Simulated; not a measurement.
# C13H12Co2O6 at 8 levels of theory: results, times and hardware

C13H12Co2O6 has 33 atoms, and is taken here as neutral and with spin multiplicity 1. A run at the RPA@PBE/def2-SVP level (388 basis functions) took 17 s, on one NVIDIA H100 GPU and 2 threads of an AMD EPYC 7R13 (Zen 3), building on an earlier run. Every run below took under a minute.

Neighbour distances include: Co–Co 2.44 Å, Co–C 1.75 to 1.97 Å, C–O 1.15 Å, C–C 1.35 to 1.54 Å. Single points, run with an electronic-structure code. Settings: no search from other starts. Each run used one NVIDIA H100 GPU and 2 threads of an AMD EPYC 7R13 (Zen 3).

| Method | Basis | Energy (hartree) | Correlation energy (hartree) | HOMO–LUMO gap (eV) | Dipole (D) | Wall time | Notes |
| --- | --- | --- | --- | --- | --- | --- | --- |
| PBE-D4 | def2-SVP (388 functions) | −3717.16509 | – | 2.33 | – | 16 s | started from an earlier run |
| r²SCAN-D4 | def2-TZVP (751 functions) | −3719.59773 | – | 2.54 | 3.27 | 17 s | density fitting; started from an earlier run; also forces |
| HF | 6-31G (249 functions) | −3709.93568 | – | 8.64 | – | 12 s |  |
| B3LYP-D4 | 6-31G (249 functions) | −3719.04972 | – | 3.97 | – | 13 s |  |
| HSE06-D4 | def2-TZVP (751 functions) | −3718.41645 | – | 3.71 | – | 18 s | density fitting; started from an earlier run |
| PBE0-D4 | def2-SVP (388 functions) | −3717.02631 | – | 4.48 | – | 20 s | started from an earlier run |
| MP2 | def2-SVP (388 functions) | −3714.01841 | −4.32429 | – | – | 21 s | 29 frozen orbitals; started from an earlier run |
| RPA@PBE | def2-SVP (388 functions) | −3715.37139 | −6.02241 | – | – | 17 s | 29 frozen orbitals; started from an earlier run |

No ratio to PBE-D4/def2-SVP is drawn for the higher levels, because of different settings or a start from an earlier run. A busy host probably lengthened several of these runs.

The RPA@PBE/def2-SVP run was launched with `dft run in.yaml --threads 2 --pin off --events-out ev --progress --plain --max-ram 32768MiB --backend cuda --devices 0, --max-vram 18GiB`.

Each time is the wall time of a single run on a shared host, where other jobs can slow it. Other jobs may have used the GPU too. The program was a development build of December 2026, and later builds may differ in speed. The results hold for the settings shown, and need not be converged.
